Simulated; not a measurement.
# CH4O3 at 2 levels of theory: results, times and hardware

CH4O3 (SMILES O.O.[C-]#[O+]) has 8 atoms, and is taken here as neutral and with spin multiplicity 1. A run at the r²SCAN-D4/def2-SVP level (76 basis functions) took 2.3 s, on 1 thread of an Intel Xeon at 2.5 GHz (Skylake/Cascade Lake). Every run below took under ten seconds.

Neighbour distances: C–O 1.13 Å, O–H 0.96 to 0.97 Å. No bond of normal length joins CO, H2O and H2O, which come within 1.91 Å. Single points, computed with an electronic-structure code. Hardware for each run: 1 thread of an Intel Xeon at 2.5 GHz (Skylake/Cascade Lake).

| Method | Basis | Energy (hartree) | Wall time | Notes |
| --- | --- | --- | --- | --- |
| r²SCAN-D4 | def2-SVP (76 functions) | −265.80559 | 2.3 s | no search from other starts |
| HF | STO-3G (24 functions) | −261.15766 | 0.33 s |  |

No cost ratio is given, since the runs differ in settings.

The r²SCAN-D4/def2-SVP run was launched with `dft run input.yaml --threads 1 --pin off --max-ram 2610MiB --events-out events.jsonl --progress --plain --runs-dir runs`.

Each time is the wall time of a single run on a shared host, where other jobs can slow it. The times of the program are those of a development build of December 2026. Unless noted, its times include a search for a lower state from other starts. Results belong to these settings; their convergence is not shown here.
